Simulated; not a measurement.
# Timings for Ge2H4O6: PBE, CCSD(T) and more

Ge2H4O6 has 12 atoms, and is taken here as neutral and with spin multiplicity 1. A run at the CCSD(T)/def2-SVP level (168 basis functions) took 2.0 min, on 4 threads of an Arm Neoverse V1, building on an earlier run. Every run below took under five minutes.

Neighbour distances: Ge–O 1.64 to 2.09 Å, O–O 1.48 Å, Ge–H 1.52 Å, O–H 0.97 Å. Single points, computed with an electronic-structure code. Settings: no search from other starts. Each one ran with 4 threads of an Arm Neoverse V1.

| Method | Basis | Energy (hartree) | Correlation energy (hartree) | HOMO–LUMO gap (eV) | Dipole (D) | Wall time | Notes |
| --- | --- | --- | --- | --- | --- | --- | --- |
| LDA | def2-TZVP (306 functions) | −4598.48877 | – | 3.36 | – | 2.6 s | started from an earlier run |
| PBE-D4 | def2-TZVP (306 functions) | −4606.91359 | – | 3.43 | – | 4.5 s | started from an earlier run |
| B97M-V | def2-TZVP (306 functions) | −4607.07148 | – | 4.14 | – | 16 s | started from an earlier run |
| r²SCAN-D4 | def2-TZVP (306 functions) | −4607.76334 | – | 4.00 | 4.50 | 10 s | started from an earlier run; also forces |
| HF | STO-3G (70 functions) | −4548.86001 | – | 14.38 | – | 0.50 s |  |
| PBE0-D4 | def2-TZVP (306 functions) | −4606.98885 | – | 6.15 | – | 13 s | started from an earlier run |
| MP2 | def2-TZVP (306 functions) | −4604.36607 | −1.92809 | – | – | 13 s | 24 frozen orbitals; started from an earlier run |
| RPA@PBE | def2-TZVP (306 functions) | −4605.16237 | −2.88148 | – | – | 15 s | 24 frozen orbitals; started from an earlier run |
| CCSD(T) | def2-SVP (168 functions) | −4602.94956 | −1.63020 | – | – | 2.0 min | 24 frozen orbitals; started from an earlier run |

No ratio to PBE-D4/def2-TZVP is drawn for the higher levels, because of different settings or a start from an earlier run.

The CCSD(T)/def2-SVP run was launched with `dft run in.yaml --threads 4 --pin off --events-out ev --progress --plain --max-ram 4787MiB`.

Each time is the wall time of a single run on a host shared with other jobs, which makes it rough. The program was a development build of December 2026, and later builds may differ in speed. Results belong to these settings; their convergence is not shown here.
